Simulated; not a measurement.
# C20H6F6N6S6 at 8 levels of theory: results, times and hardware

C20H6F6N6S6 (SMILES FC(F)(F)c1cnc(-c2cnc(-c3cnc(-c4cnc(-c5cnc(-c6cnc(C(F)(F)F)s6)s5)s4)s3)s2)s1) has 44 atoms, and is taken here as neutral and with spin multiplicity 1. A run at the RPA@PBE/def2-SVP level (586 basis functions) finished in 13 s, on one NVIDIA H100 GPU and 2 threads of an AMD EPYC 7R13 (Zen 3), building on an earlier run. Every run below took under a minute.

Neighbour distances include: C–S 1.74 to 1.77 Å, C–F 1.34 to 1.35 Å, C–N 1.31 to 1.36 Å, C–C 1.39 to 1.51 Å. Single points, run with an electronic-structure code. Settings: no search from other starts. Each one ran with one NVIDIA H100 GPU and 2 threads of an AMD EPYC 7R13 (Zen 3).

| Method | Basis | Energy (hartree) | Correlation energy (hartree) | HOMO–LUMO gap (eV) | Wall time | Notes |
| --- | --- | --- | --- | --- | --- | --- |
| PBE-D4 | def2-TZVP (1250 functions) | −4080.49411 | – | 1.55 | 11 s | density fitting; started from an earlier run |
| r²SCAN-D4 | def2-SVP (586 functions) | −4079.52722 | – | 1.72 | 4.1 s | density fitting; started from an earlier run |
| HF | def2-SVP (586 functions) | −4067.20219 | – | – | 6.0 s | density fitting |
| B3LYP-D4 | def2-SVP (586 functions) | −4080.65278 | – | 2.60 | 8.0 s | density fitting; started from an earlier run |
| PBE0-D4 | def2-TZVP (1250 functions) | −4080.65266 | – | 2.82 | 16 s | density fitting; started from an earlier run |
| ωB97M-V | def2-SVP (586 functions) | −4079.90013 | – | 6.41 | 11 s | density fitting; started from an earlier run |
| MP2 | def2-SVP (586 functions) | −4072.63881 | −5.43480 | – | 13 s | 62 frozen orbitals; started from an earlier run |
| RPA@PBE | def2-SVP (586 functions) | −4074.95576 | −8.09721 | – | 13 s | 62 frozen orbitals; started from an earlier run |

No ratio to PBE-D4/def2-TZVP is drawn for the higher levels, because of different settings or a start from an earlier run.

The RPA@PBE/def2-SVP run was launched with `dft run in.yaml --threads 2 --pin off --events-out ev --progress --plain --max-ram 32768MiB --backend cuda --devices 0, --max-vram 18GiB`.

Each time is the wall time of a single run on a host shared with other jobs, which makes it rough. Other jobs may have used the GPU too. The times of the program are those of a development build of December 2026. The results hold for the settings shown, and need not be converged.
